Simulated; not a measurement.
Timings for CH7NSiZn: LDA, CCSD(T) and more

CH7NSiZn (SMILES C[SiH2][Zn][NH2]) has 11 atoms, and is taken here as neutral and with spin multiplicity 1. A run at the CCSD(T)/def2-TZVPP level (266 basis functions) took 3.9 min, on 4 threads of an Intel Xeon at 2.5 GHz.

Neighbour distances include: Zn–Si 2.35 Å, Zn–N 1.82 Å, Si–C 1.89 Å, Si–H 1.49 Å. Single points, computed with an electronic-structure code. Each one ran with 4 threads of an Intel Xeon at 2.5 GHz.

Method     Basis                       Energy (hartree)  Correlation energy (hartree)  HOMO–LUMO gap (eV)  Dipole (D)  Wall time  Notes
LDA        def2-TZVPP (266 functions)  −2161.11173       –                             3.94                –           2.9 s
revPBE-D4  def2-TZVPP (266 functions)  −2165.83777       –                             3.96                –           4.2 s
B97M-V     def2-TZVPP (266 functions)  −2165.58647       –                             4.24                –           15 s
r²SCAN-D4  def2-TZVPP (266 functions)  −2165.92983       –                             4.43                1.32        9.5 s      also forces
HSE06-D4   def2-TZVPP (266 functions)  −2165.52920       –                             5.20                –           9.5 s
LC-ωPBE    def2-TZVPP (266 functions)  −2165.65143       –                             10.70               –           6.0 s
PBE0-D4    def2-TZVPP (266 functions)  −2165.54376       –                             5.96                –           7.5 s
PBE-QIDH   def2-TZVPP (266 functions)  −2165.19242       –                             –                   –           13 s       16 frozen orbitals
MP2        def2-QZVPP (494 functions)  −2164.35568       −1.11290                      –                   –           42 s       16 frozen orbitals
RPA@PBE    def2-TZVPP (266 functions)  −2164.66679       −1.55369                      –                   –           9.6 s      16 frozen orbitals
CCSD(T)    def2-TZVPP (266 functions)  −2164.25563       −1.06847                      –                   –           3.9 min    16 frozen orbitals

With matching settings and hardware, PBE-QIDH/def2-TZVPP took about 4.4 times as long as LDA/def2-TZVPP, RPA@PBE/def2-TZVPP about 3.3 times and CCSD(T)/def2-TZVPP about 81 times. No ratio to LDA/def2-TZVPP is drawn for r²SCAN-D4/def2-TZVPP or MP2/def2-QZVPP, since the runs differ in settings.

The CCSD(T)/def2-TZVPP run was launched with:
    dft run in.yaml --threads 4 --pin off --events-out ev --progress --plain --max-ram 10444MiB

Each time is the wall time of a single run on a shared host, where other jobs can slow it. The times of the program are those of a development build of December 2026. Unless noted, its times include a search for a lower state from other starts. The results hold for the settings shown, and need not be converged.
